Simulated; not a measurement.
# Timings for CH2B2Cl: PBE, CCSD(T) and more

CH2B2Cl (SMILES Cl[C-]1BB1) has 6 atoms, and is taken here with a charge of −1 and with spin multiplicity 1. A run at the CCSD(T)/def2-TZVPPD level (196 basis functions) needed 49 s, on 2 threads of an Arm Neoverse V1. Every run below took under a minute.

Neighbour distances: C–Cl 1.79 Å, B–C 1.44 Å, B–B 1.63 Å, B–H 1.20 Å. Single points, computed with an electronic-structure code. Settings: def2-TZVPPD (196 functions). Each one ran with 2 threads of an Arm Neoverse V1.

| Method | Energy (hartree) | Correlation energy (hartree) | HOMO–LUMO gap (eV) | Wall time | Notes |
| --- | --- | --- | --- | --- | --- |
| PBE-D4 | −548.92895 | – | – | 2.7 s |  |
| r²SCAN-D4 | −549.15643 | – | – | 5.5 s |  |
| B3LYP-D4 | −549.27728 | – | – | 3.4 s |  |
| PBE0-D4 | −548.97571 | – | 4.70 | 3.4 s |  |
| ωB97M-V | −549.17799 | – | – | 11 s |  |
| CCSD(T) | −548.52320 | −0.62694 | – | 49 s | 8 frozen orbitals |

On like hardware and at like settings, r²SCAN-D4 took about 2.1 times as long as PBE-D4, ωB97M-V about 4.0 times and CCSD(T) about 18 times.

The CCSD(T) run was launched with `dft run in.yaml --threads 2 --pin off --events-out ev --progress --plain --max-ram 4352MiB`.

Times are wall-clock times, each measured once on a host shared with other jobs, which makes it rough. The times of the program are those of a development build of December 2026. Unless noted, its times include a search for a lower state from other starts. The results hold for the settings shown, and need not be converged.
